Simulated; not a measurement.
# LiNi2Si at 2 levels of theory: results, times and hardware

The system is a crystal of composition LiNi2Si. A relaxation of cell and atoms at the r²SCAN level (4 atoms, 14×14×14 k mesh) took 67 s, on 1 thread of an Arm Neoverse V2. Every run below took under five minutes.

Starting cell: 4 atoms, space group Fm-3m, edges of 3.919 Å, angles of 60°, 10.64 Å³ per atom. Relaxations of cell and atoms, computed with an electronic-structure code. Settings: a 14×14×14 k mesh; no spin polarisation.
- PBE (plane waves to 420 eV with PAW): 28 s on 1 thread of an Intel Xeon Platinum 8259CL (Cascade Lake); relaxed volume 10.66 Å³/atom, no gap
- r²SCAN (plane waves to 500 eV with PAW): 67 s on 1 thread of an Arm Neoverse V2; relaxed volume 10.32 Å³/atom, no gap

No cost ratio is given, since the runs differ in hardware and settings.

The r²SCAN run was launched with `dft run input.yaml --threads 1 --pin off --max-ram 2560MiB --backend cpu --events-out ev --progress --plain --runs-dir out`.

Times are wall-clock times, each measured once on a shared host, where other jobs can slow it. The times of the program are those of a development build of December 2026. The results hold for the settings shown, and need not be converged.
